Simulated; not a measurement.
How long does r²SCAN take for MgNSeS?

MgNSeS has 4 atoms, and is taken here with a charge of +1 and with spin multiplicity 1. A run at the r²SCAN-D4/def2-SVP level (82 basis functions) needed 8.1 s, on 1 thread of an AMD EPYC (Zen 3). Every run below took under ten seconds.

Neighbour distances include: Se–S 2.12 Å, N–Se 1.74 Å, Mg–S 2.78 Å, N–S 1.82 Å. Single points, run with an electronic-structure code. Hardware for each run: 1 thread of an AMD EPYC (Zen 3).

Method     Basis                    Energy (hartree)  Wall time  Notes
r²SCAN-D4  def2-SVP (82 functions)  −3053.61429       8.1 s      no search from other starts
HF         STO-3G (41 functions)    −3017.35909       1.6 s

No cost ratio is given, since the runs differ in settings. A busy host probably lengthened the run of r²SCAN-D4/def2-SVP.

The r²SCAN-D4/def2-SVP run was launched with:
    dft run input.yaml --threads 1 --pin off --max-ram 2610MiB --events-out events.jsonl --progress --plain --runs-dir runs

Each time is the wall time of a single run on a host shared with other jobs, which makes it rough. The times of the program are those of a development build of December 2026. Unless noted, its times include a search for a lower state from other starts. The results hold for the settings shown, and need not be converged.
